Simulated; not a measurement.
# GaGeSiHO: results and run times by method

GaGeSiHO has 5 atoms, and is taken here with a charge of +1 and with spin multiplicity 2. A run at the CCSD(T)/def2-SVP level (101 basis functions) needed 34 s, on 2 threads of an Arm Neoverse V2. Every run below took under a minute.

Neighbour distances: Ge–Si 2.29 Å, Ga–O 1.98 Å, Si–O 1.57 Å, Ge–H 1.76 Å. Single points, computed with an electronic-structure code. Settings: unrestricted. Each run used 2 threads of an Arm Neoverse V2.

| Method | Basis | Energy (hartree) | Correlation energy (hartree) | Wall time | Notes |
| --- | --- | --- | --- | --- | --- |
| PBE0 | def2-TZVPD (200 functions) | −4366.27928 | – | 17 s | also forces |
| MP2 | def2-TZVPP (183 functions) | −4363.57933 | −0.74031 | 27 s | 24 frozen orbitals |
| CCSD(T) | def2-SVP (101 functions) | −4362.80387 | −0.68352 | 34 s | 24 frozen orbitals |

No ratio to PBE0/def2-TZVPD is drawn for MP2/def2-TZVPP or CCSD(T)/def2-SVP, since the runs differ in settings.

Another geometry was used too. Neighbour distances: Ge–Si 2.51 Å, Ga–O 2.03 Å, Si–O 1.60 Å, Ge–H 1.62 Å. Single point, computed with an electronic-structure code. Settings: def2-SVP (101 functions); unrestricted; no search from other starts. r²SCAN-D4 took 6.0 s on 2 threads of an Arm Neoverse V2. Result: energy −4366.19445 hartree.

The CCSD(T)/def2-SVP run was launched with `dft run input.yaml --threads 2 --pin off --max-ram 4350MiB --events-out events.jsonl --progress --plain --runs-dir runs`.

Each time is the wall time of a single run on a host shared with other jobs, which makes it rough. The program was a development build of December 2026, and later builds may differ in speed. Unless noted, its times include a search for a lower state from other starts. Results belong to these settings; their convergence is not shown here.
